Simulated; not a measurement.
# AlSiHO3 at 4 levels of theory: results, times and hardware

AlSiHO3 has 6 atoms, and is taken here with a charge of +1 and with spin multiplicity 2. A run at the MP2/def2-TZVPP level (191 basis functions) took 15 s, on 1 thread of an Intel Xeon Platinum 8259CL (Cascade Lake).

Neighbour distances: Al–Si 2.41 Å, Si–O 1.58 to 1.61 Å, Al–O 1.84 to 1.85 Å, O–H 0.97 Å. Single points, run with an electronic-structure code. Settings: unrestricted. Hardware for each run: 1 thread of an Intel Xeon Platinum 8259CL (Cascade Lake).
- PBE0 (def2-TZVPD, 215 functions; also forces): 20 s; energy −757.72958 hartree
- MP2 (def2-TZVPP, 191 functions; 13 frozen orbitals): 15 s; energy −756.91393 hartree, correlation energy −0.83930 hartree
- CCSD(T) (def2-SVP, 83 functions; 13 frozen orbitals): 16 s; energy −756.26290 hartree, correlation energy −0.68843 hartree

No ratio to PBE0/def2-TZVPD is drawn for MP2/def2-TZVPP or CCSD(T)/def2-SVP, since the runs differ in settings.

Another geometry was used too. Neighbour distances: Al–Si 2.42 Å, Si–O 1.55 to 1.60 Å, Al–O 1.82 to 1.83 Å, O–H 0.97 Å. Single point, computed with an electronic-structure code. Settings: def2-SVP (83 functions); unrestricted; no search from other starts. r²SCAN-D4 took 3.9 s on 1 thread of an Intel Xeon Platinum 8259CL (Cascade Lake). Result: energy −757.56079 hartree.

The MP2/def2-TZVPP run was launched with `dft run input.yaml --threads 1 --pin off --max-ram 2610MiB --events-out events.jsonl --progress --plain --runs-dir runs`.

Times are wall-clock times, each measured once on a shared host, where other jobs can slow it. The program was a development build of December 2026, and later builds may differ in speed. Unless noted, its times include a search for a lower state from other starts. The results hold for the settings shown, and need not be converged.
